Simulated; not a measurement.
# The cost of calculations on SnSiH5Cl

SnSiH5Cl has 8 atoms, and is taken here as neutral and with spin multiplicity 1. A run at the CCSD(T)/def2-TZVP level (154 basis functions) finished in 35 s, on 2 threads of an Arm Neoverse V2. Every run below took under a minute.

Neighbour distances: Sn–Cl 2.70 Å, Si–Cl 2.05 Å, Sn–H 1.83 Å, Si–H 1.45 to 1.46 Å. Single points, run with an electronic-structure code. Each run used 2 threads of an Arm Neoverse V2.

| Method | Basis | Energy (hartree) | Wall time | Notes |
| --- | --- | --- | --- | --- |
| r²SCAN-D4 | def2-SVP (87 functions) | −966.76876 | 1.4 s | no search from other starts; core potential |
| HF | STO-3G (50 functions) | −6706.35807 | 0.30 s |  |

No ratio is drawn from the two times, since the runs differ in settings.

Another geometry was used too. Neighbour distances: Sn–Cl 2.87 Å, Si–Cl 2.11 Å, Sn–H 1.78 to 1.79 Å, Si–H 1.48 to 1.49 Å. Single point, run with an electronic-structure code. Settings: def2-TZVP (154 functions); core potential. CCSD(T) (14 frozen orbitals) took 35 s on 2 threads of an Arm Neoverse V2. Result: energy −965.42020 hartree, correlation energy −0.69664 hartree.

The CCSD(T)/def2-TZVP run was launched with `dft run input.yaml --threads 2 --pin off --max-ram 4350MiB --events-out events.jsonl --progress --plain --runs-dir runs`.

Each time is the wall time of a single run on a shared host, where other jobs can slow it. The program was a development build of December 2026, and later builds may differ in speed. Unless noted, its times include a search for a lower state from other starts. The results hold for the settings shown, and need not be converged.
